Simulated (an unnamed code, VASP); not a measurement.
# The cost of calculations on MgO

The system is a crystal of composition MgO. A relaxation of cell and atoms at the r²SCAN+rVV10 level (4 atoms, 10×10×10 k mesh) finished in 23 s in the unnamed code, on 2 threads of an AMD EPYC 9B45 (Zen 5).

Starting cell: 4 atoms, space group Cmcm, edges of 6.225, 6.225 and 2.902 Å, angles of 117.8°, 117.8° and 26.6°, 11.04 Å³ per atom. Relaxation of cell and atoms, run with the unnamed code. Settings: plane waves to 500 eV with PAW; a 10×10×10 k mesh; no spin polarisation. r²SCAN+rVV10 took 23 s on 2 threads of an AMD EPYC 9B45 (Zen 5). Result: relaxed volume 10.74 Å³/atom, gap 3.88 eV.

Starting cell: 4 atoms, space group Cmcm, edges of 4.348, 4.348 and 3.073 Å, angles of 90°, 90° and 138.4°, 9.64 Å³ per atom. Relaxation of cell and atoms, run with VASP 6.6.1. Settings: plane waves to 600 eV with PAW (Mg, O); a 6×6×6 k mesh; no spin polarisation; PBE. Result: relaxed volume 10.85 Å³/atom, gap 3.15 eV.

The r²SCAN+rVV10 run was launched with `dft run input.yaml --threads 2 --pin off --max-ram 2211MiB --backend cpu --events-out ev --progress --plain --runs-dir out`.

Each time is the wall time of a single run on a shared host, where other jobs can slow it. The unnamed code was a development build of December 2026, and later builds may differ in speed. Gaps are read on the k mesh, which can miss the band edges. The results hold for the settings shown, and need not be converged.
